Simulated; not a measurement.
# What r²SCAN and CCSD(T) cost for CH6FNSn

CH6FNSn (SMILES C[NH2+][SnH-][F]) has 10 atoms, and is taken here as neutral and with spin multiplicity 1. A run at the CCSD(T)/def2-SVP level (98 basis functions) took 8.7 s, on 2 threads of an Arm Neoverse V2. Every run below took under ten seconds.

Neighbour distances include: Sn–F 2.01 Å, Sn–N 2.38 Å, C–N 1.46 Å, Sn–H 1.80 Å. Single points, computed with an electronic-structure code. Settings: core potential. Each one ran with 2 threads of an Arm Neoverse V2.

| Method | Basis | Energy (hartree) | Correlation energy (hartree) | HOMO–LUMO gap (eV) | Dipole (D) | Wall time | Notes |
| --- | --- | --- | --- | --- | --- | --- | --- |
| PBE0 | def2-TZVPD (224 functions) | −410.53375 | – | 5.15 | 4.55 | 6.3 s | also forces |
| MP2 | def2-TZVPP (227 functions) | −409.69913 | −0.97692 | – | – | 4.5 s | 7 frozen orbitals |
| CCSD(T) | def2-SVP (98 functions) | −409.15216 | −0.67594 | – | – | 8.7 s | 7 frozen orbitals |

No ratio to PBE0/def2-TZVPD is drawn for MP2/def2-TZVPP or CCSD(T)/def2-SVP, since the runs differ in settings.

Another geometry was used too. Neighbour distances include: Sn–F 2.07 Å, Sn–N 2.52 Å, C–N 1.46 Å, Sn–H 1.89 Å. Single point, run with an electronic-structure code. Settings: def2-SVP (98 functions); no search from other starts; core potential. r²SCAN-D4 took 1.5 s on 2 threads of an Arm Neoverse V2. Result: energy −410.46524 hartree.

The CCSD(T)/def2-SVP run was launched with `dft run input.yaml --threads 2 --pin off --max-ram 4350MiB --events-out events.jsonl --progress --plain --runs-dir runs`.

Each time is the wall time of a single run on a shared host, where other jobs can slow it. The program was a development build of December 2026, and later builds may differ in speed. Unless noted, its times include a search for a lower state from other starts. The results hold for the settings shown, and need not be converged.
